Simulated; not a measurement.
# How long does PBE0 take for BSiNH7?

BSiNH7 (SMILES [BH3-]N[SiH3]) has 10 atoms, and is taken here with a charge of −1 and with spin multiplicity 3, which need not be its ground state. A run at the PBE0/def2-TZVPD level (180 basis functions) finished in 31 s, on 2 threads of an Arm Neoverse N1.

Neighbour distances include: Si–N 1.69 Å, B–N 1.56 Å, Si–H 1.51 to 1.52 Å, N–H 1.01 Å. Single point, computed with an electronic-structure code. Settings: def2-TZVPD (180 functions); unrestricted. PBE0 took 31 s on 2 threads of an Arm Neoverse N1. Result: energy −373.02812 hartree.

Another geometry was used too. Neighbour distances include: Si–N 1.67 Å, B–N 1.57 Å, Si–H 1.48 to 1.50 Å, N–H 1.01 Å. Single point, run with an electronic-structure code. Settings: def2-SVPD (120 functions); unrestricted; no search from other starts. r²SCAN-D4 took 8.1 s on 2 threads of an Arm Neoverse N1. Result: energy −372.97679 hartree.

The PBE0/def2-TZVPD run was launched with `dft run input.yaml --threads 2 --pin off --max-ram 4350MiB --events-out events.jsonl --progress --plain --runs-dir runs`.

Each time is the wall time of a single run on a shared host, where other jobs can slow it. The times of the program are those of a development build of December 2026. Unless noted, its times include a search for a lower state from other starts. Results belong to these settings; their convergence is not shown here.
